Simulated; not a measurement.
# C6H6ClNS at 3 levels of theory: results, times and hardware

C6H6ClNS (SMILES SCc1ccnc(Cl)c1) has 15 atoms, and is taken here as neutral and with spin multiplicity 1. A run at the CCSD(T)/def2-SVP level (164 basis functions) took 71 s, on 4 threads of an Arm Neoverse V1. Every run below took under five minutes.

Neighbour distances include: C–Cl 1.75 Å, C–S 1.84 Å, C–N 1.31 to 1.34 Å, C–C 1.39 to 1.50 Å. Single points, run with an electronic-structure code. Each run used 4 threads of an Arm Neoverse V1.

| Method | Basis | Energy (hartree) | Correlation energy (hartree) | Wall time | Notes |
| --- | --- | --- | --- | --- | --- |
| MP2 | def2-TZVPP (385 functions) | −1143.81512 | −1.51371 | 20 s | 17 frozen orbitals |
| CCSD(T) | def2-SVP (164 functions) | −1143.01223 | −1.32324 | 71 s | 17 frozen orbitals |

No ratio is drawn from the two times, since the runs differ in settings.

Another geometry was used too. Neighbour distances include: C–Cl 1.72 Å, C–S 1.84 Å, C–N 1.32 Å, C–C 1.38 to 1.49 Å. Single point, run with an electronic-structure code. Settings: def2-SVP (164 functions); no search from other starts. r²SCAN-D4 took 3.0 s on 4 threads of an Arm Neoverse V1. Result: energy −1144.69421 hartree.

The CCSD(T)/def2-SVP run was launched with `dft run input.yaml --threads 4 --pin off --max-ram 7830MiB --events-out events.jsonl --progress --plain --runs-dir runs`.

Times are wall-clock times, each measured once on a host shared with other jobs, which makes it rough. The times of the program are those of a development build of December 2026. Unless noted, its times include a search for a lower state from other starts. The results hold for the settings shown, and need not be converged.
